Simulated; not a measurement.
# How long does CCSD(T) take for ZnBSiNH6O?

ZnBSiNH6O (SMILES [OH][Zn][NH]B[SiH3]) has 11 atoms, and is taken here as neutral and with spin multiplicity 1. A run at the CCSD(T)/def2-TZVPP level (283 basis functions) took 9.2 min, on 4 threads of an Arm Neoverse N1.

Neighbour distances include: Zn–O 1.77 Å, Zn–N 1.85 Å, B–Si 2.02 Å, B–N 1.39 Å. Single points, run with an electronic-structure code. Hardware for each run: 4 threads of an Arm Neoverse N1.

| Method | Basis | Energy (hartree) | Correlation energy (hartree) | HOMO–LUMO gap (eV) | Dipole (D) | Wall time | Notes |
| --- | --- | --- | --- | --- | --- | --- | --- |
| LDA | def2-TZVPP (283 functions) | −2222.10002 | – | 4.79 | – | 2.9 s |  |
| BLYP-D4 | def2-TZVPP (283 functions) | −2227.50541 | – | 4.97 | – | 4.8 s |  |
| B97M-V | def2-TZVPP (283 functions) | −2227.00004 | – | 5.45 | – | 20 s |  |
| r²SCAN-D4 | def2-TZVPP (283 functions) | −2227.32847 | – | 5.41 | 0.68 | 10 s | also forces |
| HSE06-D4 | def2-TZVPP (283 functions) | −2226.88610 | – | 6.28 | – | 9.0 s |  |
| PBE0-D4 | def2-TZVPP (283 functions) | −2226.90314 | – | 7.06 | – | 8.0 s |  |
| r²SCAN0-D4 | def2-TZVPP (283 functions) | −2227.26449 | – | 7.35 | – | 13 s |  |
| PBE-QIDH | def2-TZVPP (283 functions) | −2226.54429 | – | – | – | 14 s | 17 frozen orbitals |
| MP2 | def2-QZVPP (521 functions) | −2225.69284 | −1.28386 | – | – | 50 s | 17 frozen orbitals |
| RPA@PBE | def2-TZVPP (283 functions) | −2226.04696 | −1.79057 | – | – | 13 s | 17 frozen orbitals |
| CCSD(T) | def2-TZVPP (283 functions) | −2225.57951 | −1.22990 | – | – | 9.2 min | 17 frozen orbitals |

On like hardware and at like settings, PBE-QIDH/def2-TZVPP took about 4.9 times as long as LDA/def2-TZVPP, RPA@PBE/def2-TZVPP about 4.4 times and CCSD(T)/def2-TZVPP about 190 times. No ratio to LDA/def2-TZVPP is drawn for r²SCAN-D4/def2-TZVPP or MP2/def2-QZVPP, since the runs differ in settings.

The CCSD(T)/def2-TZVPP run was launched with `dft run in.yaml --threads 4 --pin off --events-out ev --progress --plain --max-ram 10444MiB`.

Times are wall-clock times, each measured once on a shared host, where other jobs can slow it. The times of the program are those of a development build of December 2026. Unless noted, its times include a search for a lower state from other starts. The results hold for the settings shown, and need not be converged.
